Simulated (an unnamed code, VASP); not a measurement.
# Timings for Si48C47: HSE06 and more

The system is a supercell of composition Si48C47 with a charge of −3 per cell. A run at the HSE06 level (95 atoms, 1×1×1 shifted k mesh) took 43 s in the unnamed code, on one NVIDIA GB300 GPU and 8 threads of an Arm Neoverse V2.

Cell: 95 atoms, edges of 9.234, 10.663 and 10.076 Å, angles of 90°, 10.44 Å³ per atom. Single points with forces, populations and analysis of states, computed with the unnamed code. Settings: a 1×1×1 shifted k mesh; spin-polarised; symmetry off. Each run used one NVIDIA GB300 GPU and 8 threads of an Arm Neoverse V2.
- r²SCAN (plane waves to 500 eV with PAW): 8.7 s; gap 0.96 eV, largest force 0.199 eV/Å, net moment 1.00 μB
- HSE06 (plane waves to 420 eV with PAW): 43 s; largest force 0.150 eV/Å

No ratio is drawn from the two times, since the runs differ in settings. At one k point in this cell, the results of HSE06 may be off.

Cell: 95 atoms, edges of 9.234, 10.663 and 10.076 Å, angles of 90°, 10.44 Å³ per atom. Its atoms' positions may differ from those above. Single point with forces, stress, populations and fields on a grid, run with VASP 6.6.1. Settings: plane waves to 520 eV with PAW (C, Si); a 1×1×1 shifted k mesh; spin-polarised; symmetry off. PBEsol result: largest force 0.043 eV/Å, net moment 0.95 μB.

The HSE06 run was launched with `dft run in.yaml --threads 8 --pin off --max-ram 118750MiB --runs-dir r --events-out ev --progress --plain --backend cuda --devices 0,`.

Times are wall-clock times, each measured once on a shared host, where other jobs can slow it. Other jobs may have used the GPU too. The unnamed code was a development build of December 2026, and later builds may differ in speed. With spin, its times can include a search for a lower state. Gaps lie between the cell's highest filled and lowest empty level on the k mesh. The results hold for the settings shown, and need not be converged.
